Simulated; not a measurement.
# The cost of calculations on GaBHS

GaBHS has 4 atoms, and is taken here with a charge of +1 and with spin multiplicity 3, which need not be its ground state. A run at the CCSDT(Q)/cc-pVDZ level (64 basis functions) finished in 81 s, on 1 thread of an Arm Neoverse V1. Every run below took under five minutes.

Neighbour distances: Ga–S 2.25 Å, B–S 1.78 Å, B–H 1.20 Å. Single points, computed with an electronic-structure code. Settings: cc-pVDZ (64 functions); unrestricted. Hardware for each run: 1 thread of an Arm Neoverse V1.

| Method | Energy (hartree) | Correlation energy (hartree) | Wall time | Notes |
| --- | --- | --- | --- | --- |
| PBE | −2347.60829 | – | 11 s |  |
| r²SCAN | −2348.05336 | – | 24 s | also forces |
| HF | −2345.72075 | – | 3.2 s |  |
| B3LYP | −2348.18238 | – | 3.9 s |  |
| HSE06 | −2347.67557 | – | 4.2 s |  |
| r²SCAN0 | −2348.02349 | – | 8.5 s |  |
| B2PLYP | −2347.52984 | – | 11 s | 20 frozen orbitals |
| MP2 | −2345.92686 | −0.20611 | 7.5 s | 20 frozen orbitals |
| RPA@PBE | −2346.08110 | −0.40218 | 17 s | 20 frozen orbitals |
| CCSD | −2345.96054 | −0.23979 | 21 s | 20 frozen orbitals |
| CCSD(T) | −2345.96947 | −0.24872 | 27 s | 20 frozen orbitals; also forces |
| CCSDT(Q) | −2345.97164 | −0.25089 | 81 s | 20 frozen orbitals |

No ratio to PBE is drawn for the higher levels, because of different settings or searches for a lower state. CCSDT(Q) lies 2.17 millihartree below CCSD(T).

The CCSDT(Q) run was launched with `dft run in.yaml --threads 1 --pin off --events-out ev --progress --plain --max-ram 2393MiB`.

Times are wall-clock times, each measured once on a shared host, where other jobs can slow it. The program was a development build of December 2026, and later builds may differ in speed. Unless noted, its times include a search for a lower state from other starts. The results hold for the settings shown, and need not be converged.
